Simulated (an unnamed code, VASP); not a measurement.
# Sc3GaN4: results and run times by method

The system is a crystal of composition Sc3GaN4. A run at the HSE06 level (8 atoms, 6×6×6 k mesh) took 2.2 min in the unnamed code, on one NVIDIA H100 GPU and 2 threads of an AMD EPYC 7R13 (Zen 3).

Cell: 8 atoms, space group I4/mmm, edges of 5.423 Å, angles of 131.4°, 131.4° and 71.1°, 10.97 Å³ per atom. Single points with forces, stress and bands on a path, computed with the unnamed code. Settings: no spin polarisation.

| Method | Basis | k mesh | Gap (eV) | Pressure (GPa) | Largest force (eV/Å) | Wall time | Hardware | Notes |
| --- | --- | --- | --- | --- | --- | --- | --- | --- |
| PBE | PAW, 420 eV | 8×8×8 | 0.57 | 3.2 | 0.135 | 7.0 s | 2 threads, AMD EPYC 7R13 (Zen 3) | also fields on a grid |
| r²SCAN | PAW, 500 eV | 8×8×8 | 0.96 | 0.0 | 0.001 | 12 s | 2 threads, AMD EPYC 7R13 (Zen 3) | also fields on a grid |
| HSE06 | PAW, 420 eV | 6×6×6 | 1.63 | −1.5 | 0.013 | 2.2 min | 1 × NVIDIA H100 + 2 threads, AMD EPYC 7R13 (Zen 3) | also fields on a grid |
| PBE0 | PAW, 420 eV | 6×6×6 | 2.31 | −1.6 | 0.009 | 2.3 min | 1 × NVIDIA H100 + 2 threads, AMD EPYC 7R13 (Zen 3) |  |

No ratio to PBE is drawn for r²SCAN, HSE06 or PBE0, since the runs differ in hardware or settings.

Starting cell: 8 atoms, space group I4/mmm, edges of 5.456 Å, angles of 131.5°, 131.5° and 71°, 11.14 Å³ per atom. Relaxations of cell and atoms, computed with VASP 6.6.1. Settings: no spin polarisation.

| Method | Basis | k mesh | Relaxed volume (Å³/atom) | Gap (eV) |
| --- | --- | --- | --- | --- |
| PBE | PAW (Ga_d, N, Sc_sv), 600 eV | 12×12×12 | 11.19 | 0.58 |
| r²SCAN | PAW (Ga_d, N, Sc_sv), 660 eV | 8×8×8 | 11.05 | 0.97 |

Each step of the r²SCAN (VASP) run was launched with `mpirun -np 1 vasp_std > vasp.out`.

Times are wall-clock times, each measured once on a shared host, where other jobs can slow it. Other jobs may have used the GPU too. The unnamed code was a development build of December 2026, and later builds may differ in speed. Gaps are read on the k mesh, which can miss the band edges. Results belong to these settings; their convergence is not shown here.
